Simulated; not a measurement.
# How long does r²SCAN take for CH3AlCa?

CH3AlCa has 6 atoms, and is taken here as neutral and with spin multiplicity 3, which need not be its ground state. A run at the r²SCAN-D4/def2-SVP level (71 basis functions) finished in 5.7 s, on 2 threads of an Intel Xeon at 2.7 GHz.

Neighbour distances: Ca–Al 2.91 Å, Al–C 1.93 Å, C–H 1.10 Å. No bond of normal length joins CH2AlCa and H, which come within 2.14 Å. Single points, run with an electronic-structure code. Settings: unrestricted. Each one ran with 2 threads of an Intel Xeon at 2.7 GHz.

| Method | Basis | Energy (hartree) | Wall time | Notes |
| --- | --- | --- | --- | --- |
| r²SCAN-D4 | def2-SVP (71 functions) | −959.50289 | 5.7 s | no search from other starts |
| HF | STO-3G (30 functions) | −947.95805 | 0.84 s |  |

No ratio is drawn from the two times, since the runs differ in settings. ⟨S²⟩ of the unrestricted determinant reaches 2.30, against 2.00 for a pure spin state.

The r²SCAN-D4/def2-SVP run was launched with `dft run input.yaml --threads 2 --pin off --max-ram 4350MiB --events-out events.jsonl --progress --plain --runs-dir runs`.

Times are wall-clock times, each measured once on a shared host, where other jobs can slow it. The program was a development build of December 2026, and later builds may differ in speed. Unless noted, its times include a search for a lower state from other starts. The results hold for the settings shown, and need not be converged.
